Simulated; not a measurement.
# How long does CCSD(T) take for GaAlH2O?

GaAlH2O (SMILES [AlH2][O][Ga]) has 5 atoms, and is taken here as neutral and with spin multiplicity 1. A run at the CCSD(T)/def2-TZVPP level (149 basis functions) needed 28 s, on 2 threads of an Intel Xeon at 2.5 GHz (Skylake/Cascade Lake).

Neighbour distances: Ga–O 1.80 Å, Al–O 1.69 Å, Al–H 1.59 Å. Single points, computed with an electronic-structure code. Hardware for each run: 2 threads of an Intel Xeon at 2.5 GHz (Skylake/Cascade Lake).
- PBE0 (def2-TZVPD, 155 functions; also forces): 6.0 s; energy −2243.37714 hartree, HOMO–LUMO gap 6.04 eV, dipole 0.95 D
- CCSD(T) (def2-TZVPP, 149 functions; 15 frozen orbitals): 28 s; energy −2241.87668 hartree, correlation energy −0.55010 hartree

No cost ratio is given, since the runs differ in settings.

Another geometry was used too. Neighbour distances: Ga–O 1.83 Å, Al–O 1.67 Å, Al–H 1.54 Å. Single point, run with an electronic-structure code. Settings: def2-SVP (74 functions); no search from other starts. r²SCAN-D4 took 2.0 s on 2 threads of an Intel Xeon at 2.5 GHz (Skylake/Cascade Lake). Result: energy −2243.32754 hartree.

The CCSD(T)/def2-TZVPP run was launched with `dft run input.yaml --threads 2 --pin off --max-ram 4350MiB --events-out events.jsonl --progress --plain --runs-dir runs`.

Times are wall-clock times, each measured once on a host shared with other jobs, which makes it rough. The times of the program are those of a development build of December 2026. Unless noted, its times include a search for a lower state from other starts. Results belong to these settings; their convergence is not shown here.
